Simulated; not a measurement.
# What PBE and CCSDT(Q) cost for BGeO

BGeO has 3 atoms, and is taken here as neutral and with spin multiplicity 4, which need not be its ground state. A run at the CCSDT(Q)/cc-pVDZ level (55 basis functions) took 49 s, on 1 thread of an Arm Neoverse V2.

Neighbour distances: Ge–O 1.83 Å, B–O 1.28 Å. Single points, computed with an electronic-structure code.

| Method | Basis | Energy (hartree) | Correlation energy (hartree) | Wall time | Hardware | Notes |
| --- | --- | --- | --- | --- | --- | --- |
| BLYP | cc-pVDZ (55 functions) | −2176.98247 | – | 3.4 s | 1 thread, Arm Neoverse V2 | unrestricted |
| PBE | cc-pVDZ (55 functions) | −2176.50583 | – | 3.3 s | 1 thread, Arm Neoverse V2 | unrestricted |
| r²SCAN | cc-pVDZ (55 functions) | −2176.87419 | – | 9.0 s | 1 thread, Arm Neoverse V2 | unrestricted |
| HF | cc-pVDZ (55 functions) | −2174.79275 | – | 2.1 s | 1 thread, Arm Neoverse V2 | unrestricted |
| B3LYP | cc-pVDZ (55 functions) | −2176.97596 | – | 2.3 s | 1 thread, Arm Neoverse V2 | unrestricted |
| PBE0 | cc-pVDZ (55 functions) | −2176.54980 | – | 2.3 s | 1 thread, Arm Neoverse V2 | unrestricted |
| ωB97M-V | cc-pVDZ (55 functions) | −2176.77679 | – | 9.5 s | 1 thread, Arm Neoverse V2 | unrestricted |
| B2PLYP | cc-pVDZ (55 functions) | −2176.42070 | – | 4.9 s | 1 thread, Arm Neoverse V2 | 16 frozen orbitals; unrestricted |
| RPA@PBE | cc-pVDZ (55 functions) | −2175.23997 | −0.49126 | 4.5 s | 1 thread, Arm Neoverse V2 | 16 frozen orbitals; unrestricted |
| CCSD(T) | cc-pVDZ (55 functions) | −2175.11498 | −0.32223 | 13 s | 1 thread, Arm Neoverse V2 | 16 frozen orbitals; unrestricted |
| CCSD(T) | def2-TZVPP (110 functions) | −2175.25494 | −0.40739 | 26 s | 1 × NVIDIA H100 + 2 threads, AMD EPYC 7R13 (Zen 3) | 16 frozen orbitals; restricted open-shell |
| CCSDT(Q) | cc-pVDZ (55 functions) | −2175.11891 | −0.32615 | 49 s | 1 thread, Arm Neoverse V2 | 16 frozen orbitals; unrestricted |

No ratio to PBE/cc-pVDZ is drawn for the higher levels, because of different hardware or settings or searches for a lower state. CCSDT(Q)/cc-pVDZ lies 3.93 millihartree below CCSD(T)/cc-pVDZ. The T1 diagnostic reaches 0.059, so coupled cluster is less dependable here than usual.

The CCSDT(Q)/cc-pVDZ run was launched with `dft run in.yaml --threads 1 --pin off --events-out ev --progress --plain --max-ram 2393MiB`.

Each time is the wall time of a single run on a shared host, where other jobs can slow it. Other jobs may have used the GPU too. The program was a development build of December 2026, and later builds may differ in speed. Unless noted, its times include a search for a lower state from other starts. The results hold for the settings shown, and need not be converged.
